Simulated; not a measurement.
# What PBE and MP2 cost for C4H4PdS4

C4H4PdS4 has 13 atoms, and is taken here with a charge of −2 and with spin multiplicity 3, which need not be its ground state. A run at the MP2/def2-SVPD level (254 basis functions) needed 55 s, on 4 threads of an AMD EPYC 9R45 (Zen 5), building on an earlier run.

Neighbour distances: Pd–S 2.46 Å, C–S 1.74 Å, C–C 1.38 Å, C–H 1.11 Å. Single points, computed with an electronic-structure code. Settings: unrestricted; no search from other starts; started from an earlier run. Each one ran with 4 threads of an AMD EPYC 9R45 (Zen 5).

| Method | Basis | Energy (hartree) | Correlation energy (hartree) | Wall time | Notes |
| --- | --- | --- | --- | --- | --- |
| PBE-D4 | def2-TZVPD (408 functions) | −1874.89767 | – | 12 s | core potential |
| B97M-V | def2-TZVPD (408 functions) | −1875.30317 | – | 34 s | core potential |
| r²SCAN-D4 | def2-TZVPD (408 functions) | −1875.57830 | – | 20 s | core potential |
| HF | STO-3G (87 functions) | −6613.68144 | – | 3.9 s |  |
| B3LYP-D4 | def2-TZVPD (408 functions) | −1875.85528 | – | 32 s | core potential |
| HSE06-D4 | def2-TZVPD (408 functions) | −1874.93315 | – | 28 s | core potential |
| PBE0-D4 | def2-TZVPD (408 functions) | −1874.97174 | – | 34 s | core potential |
| MP2 | def2-SVPD (254 functions) | −1871.83108 | −1.49251 | 55 s | 24 frozen orbitals; core potential |

No ratio to PBE-D4/def2-TZVPD is drawn for the higher levels, because of different settings or a start from an earlier run. The highest filled level lies above zero in at least one run, where the extra charge is then held only by the finite basis. ⟨S²⟩ of the unrestricted determinant reaches 3.08, against 2.00 for a pure spin state.

The MP2/def2-SVPD run was launched with `dft run in.yaml --threads 4 --pin off --events-out ev --progress --plain --max-ram 8704MiB`.

Each time is the wall time of a single run on a host shared with other jobs, which makes it rough. The program was a development build of December 2026, and later builds may differ in speed. Results belong to these settings; their convergence is not shown here.
